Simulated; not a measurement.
How long does r²SCAN take for MgCdTe2?

The system is a crystal of composition MgCdTe2. A run at the r²SCAN level (4 atoms, 6×6×4 k mesh) finished in 19 s, on 2 threads of an Arm Neoverse N1. Every run below took under five minutes.

Cell: 4 atoms, space group P4/mmm, edges of 4.266, 4.266 and 6.017 Å, angles of 90°, 27.38 Å³ per atom. Single points with forces, stress and bands on a path, run with an electronic-structure code. Settings: a 6×6×4 k mesh; no spin polarisation. Each one ran with 2 threads of an Arm Neoverse N1.

Method  Basis        Gap (eV)  Pressure (GPa)  Wall time  Notes
PBE     PAW, 420 eV  none      0.8             15 s       also fields on a grid
r²SCAN  PAW, 500 eV  none      0.0             19 s

No ratio is drawn from the two times, since the runs differ in settings.

Starting cell: 4 atoms, space group P4/mmm, edges of 4.285, 4.285 and 6.062 Å, angles of 90°, 27.82 Å³ per atom. Relaxation of cell and atoms, computed with an electronic-structure code. Further output: fields on a grid. Settings: plane waves to 500 eV with PAW; a 6×6×4 k mesh; no spin polarisation. r²SCAN took 71 s on 2 threads of an Arm Neoverse N1. Result: relaxed volume 27.38 Å³/atom, no gap.

The r²SCAN (single point) run was launched with:
    dft run input.yaml --threads 2 --pin off --max-ram 2211MiB --backend cpu --events-out ev --progress --plain --runs-dir out

Each time is the wall time of a single run on a host shared with other jobs, which makes it rough. The times of the program are those of a development build of December 2026. The results hold for the settings shown, and need not be converged.
